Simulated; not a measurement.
What PBE and CCSDT(Q) cost for WCl2

WCl2 has 3 atoms, and is taken here as neutral and with spin multiplicity 3, which need not be its ground state. A run at the CCSDT(Q)/def2-SVP level (68 basis functions) took 51 s, on one NVIDIA H100 GPU and 2 threads of an AMD EPYC 7R13 (Zen 3).

Neighbour distances: W–Cl 2.27 Å. Single points, run with an electronic-structure code. Settings: def2-SVP (68 functions); core potential.

Method    Energy (hartree)  Correlation energy (hartree)  Wall time  Hardware                                            Notes
PBE       −986.85939        –                             31 s       1 thread, AMD EPYC 7R13 (Zen 3)                     unrestricted
r²SCAN    −987.18109        –                             99 s       1 thread, AMD EPYC 7R13 (Zen 3)                     unrestricted
HF        −985.15143        –                             13 s       1 thread, AMD EPYC 7R13 (Zen 3)                     unrestricted
B3LYP     −987.25237        –                             7.5 s      1 thread, AMD EPYC 7R13 (Zen 3)                     unrestricted
PBE0      −986.88455        –                             21 s       1 thread, AMD EPYC 7R13 (Zen 3)                     unrestricted
ωB97M-V   −987.07079        –                             25 s       1 thread, AMD EPYC 7R13 (Zen 3)                     unrestricted
B2PLYP    −986.69686        –                             30 s       1 thread, AMD EPYC 7R13 (Zen 3)                     14 frozen orbitals; unrestricted
RPA@PBE   −985.73217        −0.63944                      25 s       1 thread, AMD EPYC 7R13 (Zen 3)                     14 frozen orbitals; unrestricted
CCSD(T)   −985.55884        −0.42217                      80 s       1 thread, AMD EPYC 7R13 (Zen 3)                     14 frozen orbitals; restricted open-shell
CCSDT(Q)  −985.56149        −0.42483                      51 s       1 × NVIDIA H100 + 2 threads, AMD EPYC 7R13 (Zen 3)  14 frozen orbitals; restricted open-shell

No ratio to PBE is drawn for the higher levels, because of different hardware or settings or searches for a lower state. ⟨S²⟩ of the unrestricted determinant reaches 2.97, against 2.00 for a pure spin state. CCSDT(Q) lies 2.65 millihartree below CCSD(T).

The CCSDT(Q) run was launched with:
    dft run in.yaml --threads 2 --pin off --events-out ev --progress --plain --max-ram 24576MiB --backend cuda --devices 0, --max-vram 18GiB

Times are wall-clock times, each measured once on a host shared with other jobs, which makes it rough. Other jobs may have used the GPU too. The times of the program are those of a development build of December 2026. Unless noted, its times include a search for a lower state from other starts. The results hold for the settings shown, and need not be converged.
